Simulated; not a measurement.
What PBE and CCSD(T) cost for HfS2

HfS2 has 3 atoms, and is taken here as neutral and with spin multiplicity 5, which need not be its ground state. A run at the CCSD(T)/def2-TZVPP level (140 basis functions) needed 7.5 s, on 4 threads of an AMD EPYC 9R45 (Zen 5), building on an earlier run. Every run below took under ten seconds.

Neighbour distances: Hf–S 2.45 Å. Single points, computed with an electronic-structure code. Settings: unrestricted; core potential; started from an earlier run. Each run used 4 threads of an AMD EPYC 9R45 (Zen 5).

Method     Basis                       Energy (hartree)  Correlation energy (hartree)  Wall time  Notes
LDA        def2-TZVP (114 functions)   −841.47063        –                             1.2 s      no search from other starts
PBE-D4     def2-TZVP (114 functions)   −844.02030        –                             2.6 s      no search from other starts
B97M-V     def2-TZVP (114 functions)   −844.13865        –                             6.0 s      no search from other starts
r²SCAN-D4  def2-TZVP (114 functions)   −844.31208        –                             3.4 s      no search from other starts
B3LYP-D4   def2-TZVP (114 functions)   −844.39482        –                             2.0 s      no search from other starts
HSE06-D4   def2-TZVP (114 functions)   −844.03661        –                             1.9 s      no search from other starts
PBE0-D4    def2-TZVP (114 functions)   −844.05219        –                             6.5 s
PBE-QIDH   def2-TZVP (114 functions)   −843.77329        –                             2.5 s      10 frozen orbitals; no search from other starts
MP2        def2-TZVP (114 functions)   −843.06069        −0.49923                      0.80 s     10 frozen orbitals; no search from other starts
RPA@PBE    def2-TZVP (114 functions)   −843.37146        −0.89374                      3.4 s      10 frozen orbitals; no search from other starts
CCSD(T)    def2-TZVPP (140 functions)  −843.16991        −0.60599                      7.5 s      10 frozen orbitals; no search from other starts

No ratio to PBE-D4/def2-TZVP is drawn for the higher levels, because of different settings or a start from an earlier run.

The CCSD(T)/def2-TZVPP run was launched with:
    dft run in.yaml --threads 4 --pin off --events-out ev --progress --plain --max-ram 3916MiB

Each time is the wall time of a single run on a shared host, where other jobs can slow it. The program was a development build of December 2026, and later builds may differ in speed. Unless noted, its times include a search for a lower state from other starts. Results belong to these settings; their convergence is not shown here.
